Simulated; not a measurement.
# CH3PSi2: results and run times by method

CH3PSi2 (SMILES [SiH3]C1=[Si]=P1) has 7 atoms, and is taken here as neutral and with spin multiplicity 1. A run at the r²SCAN-D4/def2-SVP level (83 basis functions) needed 1.4 s, on 2 threads of an Intel Xeon Platinum 8259CL (Cascade Lake).

Neighbour distances: Si–P 2.25 Å, C–P 1.71 Å, Si–C 1.87 to 1.89 Å, Si–H 1.46 to 1.47 Å. Single points, computed with an electronic-structure code. Hardware for each run: 2 threads of an Intel Xeon Platinum 8259CL (Cascade Lake).
- r²SCAN-D4 (def2-SVP, 83 functions; no search from other starts): 1.4 s; energy −959.76486 hartree, HOMO–LUMO gap 2.56 eV
- HF (STO-3G, 35 functions): 0.24 s; energy −947.17474 hartree

No ratio is drawn from the two times, since the runs differ in settings.

The r²SCAN-D4/def2-SVP run was launched with `dft run input.yaml --threads 2 --pin off --max-ram 4350MiB --events-out events.jsonl --progress --plain --runs-dir runs`.

Each time is the wall time of a single run on a shared host, where other jobs can slow it. The program was a development build of December 2026, and later builds may differ in speed. Unless noted, its times include a search for a lower state from other starts. The results hold for the settings shown, and need not be converged.
